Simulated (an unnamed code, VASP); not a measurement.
# Na2C: results and run times by method

The system is a crystal of composition Na2C. A run at the r²SCAN level (3 atoms, 10×10×10 k mesh) needed 2.8 min in VASP, with 1 MPI rank on an Intel Xeon Platinum 8481C (Sapphire Rapids).

Cell: 3 atoms, space group Fm-3m, edges of 4.027 Å, angles of 60°, 15.40 Å³ per atom. Single point, computed with VASP 6.6.1. Settings: plane waves to 660 eV with PAW (C, Na_pv); a 10×10×10 k mesh; no spin polarisation. r²SCAN took 2.8 min with 1 MPI rank on an Intel Xeon Platinum 8481C (Sapphire Rapids). Result: no gap, pressure 9.6 GPa.

The time of r²SCAN includes a first step with PBE, which took 38 s.

Another cell: 3 atoms, space group Fm-3m, edges of 3.871 Å, angles of 60°, 13.68 Å³ per atom. Single point with forces and stress, run with the unnamed code. Settings: plane waves to 420 eV with PAW; a 6×6×6 k mesh; no spin polarisation; PBE. Result: no gap, pressure 20.4 GPa.

Each step of the r²SCAN run was launched with `mpirun -np 1 vasp_std > vasp.out`.

Times are wall-clock times, each measured once on a shared host, where other jobs can slow it. The unnamed code was a development build of December 2026. The results hold for the settings shown, and need not be converged.
